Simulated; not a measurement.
Timings for CH8OSi2: BLYP, CCSD(T) and more

CH8OSi2 (SMILES OC([SiH3])[SiH3]) has 12 atoms, and is taken here as neutral and with spin multiplicity 1. A run at the CCSD(T)/def2-TZVPP level (258 basis functions) finished in 64 s, on 4 threads of an Intel Xeon Platinum 8488C (Sapphire Rapids). Every run below took under five minutes.

Neighbour distances include: Si–C 1.89 Å, C–O 1.43 Å, Si–H 1.48 to 1.49 Å, O–H 0.96 Å. Single points, run with an electronic-structure code. Each one ran with 4 threads of an Intel Xeon Platinum 8488C (Sapphire Rapids).

Method     Basis                       Energy (hartree)  Correlation energy (hartree)  HOMO–LUMO gap (eV)  Dipole (D)  Wall time  Notes
BLYP-D4    def2-TZVPP (258 functions)  −697.13207        –                             5.52                –           1.6 s
revPBE-D4  def2-TZVPP (258 functions)  −697.03098        –                             5.57                –           1.6 s
B97M-V     def2-TZVPP (258 functions)  −696.99255        –                             6.15                –           5.5 s
r²SCAN-D4  def2-TZVPP (258 functions)  −697.04801        –                             6.27                1.44        2.9 s      also forces
HSE06-D4   def2-TZVPP (258 functions)  −696.77276        –                             7.07                –           2.3 s
PBE0-D4    def2-TZVPP (258 functions)  −696.79303        –                             7.84                –           2.2 s
ωB97X-V    def2-TZVPP (258 functions)  −697.03953        –                             12.19               –           5.5 s
B2PLYP     def2-TZVPP (258 functions)  −696.83034        –                             –                   –           4.7 s      12 frozen orbitals
MP2        def2-QZVPP (494 functions)  −696.04472        −0.72383                      –                   –           16 s       12 frozen orbitals
RPA@PBE    def2-TZVPP (258 functions)  −696.42877        −1.18976                      –                   –           3.6 s      12 frozen orbitals
CCSD(T)    def2-TZVPP (258 functions)  −696.05296        −0.75586                      –                   –           64 s       12 frozen orbitals

On like hardware and at like settings, B2PLYP/def2-TZVPP took about 3.0 times as long as BLYP-D4/def2-TZVPP, RPA@PBE/def2-TZVPP about 2.3 times and CCSD(T)/def2-TZVPP about 41 times. No ratio to BLYP-D4/def2-TZVPP is drawn for r²SCAN-D4/def2-TZVPP or MP2/def2-QZVPP, since the runs differ in settings.

The CCSD(T)/def2-TZVPP run was launched with:
    dft run in.yaml --threads 4 --pin off --events-out ev --progress --plain --max-ram 10444MiB

Times are wall-clock times, each measured once on a shared host, where other jobs can slow it. The program was a development build of December 2026, and later builds may differ in speed. Unless noted, its times include a search for a lower state from other starts. The results hold for the settings shown, and need not be converged.
